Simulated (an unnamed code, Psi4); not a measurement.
# Timings for PF5: PBE, CCSD and more

PF5 has 6 atoms, and is taken here with a charge of +1 and with spin multiplicity 2.

Neighbour distances: P–F 1.54 to 1.58 Å. Single points, computed with the unnamed code. Settings: unrestricted.

| Method | Basis | Energy (hartree) | Correlation energy (hartree) | Wall time | Hardware | Notes |
| --- | --- | --- | --- | --- | --- | --- |
| PBE | cc-pVDZ (88 functions) | −839.56282 | – | 89 s | 1 thread, Arm Neoverse V1 |  |
| revPBE | cc-pVDZ (88 functions) | −839.94031 | – | 90 s | 1 thread, Arm Neoverse V1 |  |
| HF | cc-pVDZ (88 functions) | −837.49417 | – | 41 s | 1 thread, Arm Neoverse V1 |  |
| B3LYP | cc-pVDZ (88 functions) | −840.15677 | – | 68 s | 1 thread, Arm Neoverse V1 |  |
| HSE06 | cc-pVDZ (88 functions) | −839.52768 | – | 86 s | 1 thread, Arm Neoverse V1 |  |
| PBE0 | cc-pVDZ (88 functions) | −839.55193 | – | 57 s | 1 thread, Arm Neoverse V1 |  |
| B2PLYP | cc-pVDZ (88 functions) | −839.64937 | – | 2.4 min | 1 thread, Arm Neoverse V1 | 10 frozen orbitals |
| MP2 | cc-pVDZ (88 functions) | −838.51152 | −1.01735 | 84 s | 1 thread, Arm Neoverse V1 | 10 frozen orbitals |
| RPA@PBE0 | cc-pVDZ (88 functions) | −838.87512 | −1.48245 | 81 s | 1 thread, Arm Neoverse V1 | 10 frozen orbitals |
| CCSD(T) | STO-3G (34 functions) | −826.77375 | −0.14824 | 7.8 s | 1 thread, Arm Neoverse V2 | 10 frozen orbitals |
| CCSDT | STO-3G (34 functions) | −826.77953 | −0.15401 | 23 s | 1 thread, Arm Neoverse V2 | 10 frozen orbitals |
| CCSDT(Q) | STO-3G (34 functions) | −826.78434 | −0.15882 | 28 s | 1 thread, Arm Neoverse V2 | 10 frozen orbitals |

No ratio to PBE/cc-pVDZ is drawn for the higher levels, because of different hardware or settings or searches for a lower state. CCSDT(Q)/STO-3G lies 10.59 millihartree below CCSD(T)/STO-3G. The T1 diagnostic reaches 0.087, so coupled cluster is less dependable here than usual.

The geometry is the same as above. Single points, computed with Psi4 1.11. Settings: cc-pVDZ (88 functions); unrestricted.

| Method | Energy (hartree) | Correlation energy (hartree) | Notes |
| --- | --- | --- | --- |
| r²SCAN | −839.95044 | – | also forces |
| HF | −837.43680 | – | also forces |
| BHLYP | −839.93073 | – | also forces |
| B2PLYP | −839.65478 | – | 10 frozen orbitals; density fitting for correlation |
| MP2 | −838.54003 | −1.10323 | 10 frozen orbitals |
| MP3 | −838.51382 | −1.07702 | 10 frozen orbitals |
| CCSD | −838.53548 | −1.09868 | 10 frozen orbitals |

MP2 gives 100 % of the correlation energy of CCSD.

The CCSD/cc-pVDZ run was launched with `psi4 -i job.dat -o job.out -n 1`.

Times are wall-clock times, each measured once on a shared host, where other jobs can slow it. The times of the unnamed code are those of a development build of December 2026. Unless noted, its times include a search for a lower state from other starts. Results belong to these settings; their convergence is not shown here.
